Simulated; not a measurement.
How long does r²SCAN take for CH4MoO3S?

CH4MoO3S has 10 atoms, and is taken here as neutral and with spin multiplicity 3, which need not be its ground state. A run at the r²SCAN-D4/def2-SVP level (125 basis functions) took 3.6 s, on 2 threads of an Intel Xeon 6975P-C (Granite Rapids). Every run below took under ten seconds.

Neighbour distances include: Mo–O 1.68 to 2.39 Å, S–O 2.12 Å, C–S 1.72 Å, C–O 1.20 to 1.39 Å. Single points, computed with an electronic-structure code. Settings: unrestricted. Hardware for each run: 2 threads of an Intel Xeon 6975P-C (Granite Rapids).

Method     Basis                     Energy (hartree)  Wall time  Notes
r²SCAN-D4  def2-SVP (125 functions)  −732.05985        3.6 s      no search from other starts; core potential
HF         STO-3G (60 functions)     −4590.35432       4.2 s

No ratio is drawn from the two times, since the runs differ in settings. ⟨S²⟩ of the unrestricted determinant reaches 2.50, against 2.00 for a pure spin state.

The r²SCAN-D4/def2-SVP run was launched with:
    dft run input.yaml --threads 2 --pin off --max-ram 5220MiB --events-out events.jsonl --progress --plain --runs-dir runs

Each time is the wall time of a single run on a host shared with other jobs, which makes it rough. The times of the program are those of a development build of December 2026. Unless noted, its times include a search for a lower state from other starts. The results hold for the settings shown, and need not be converged.
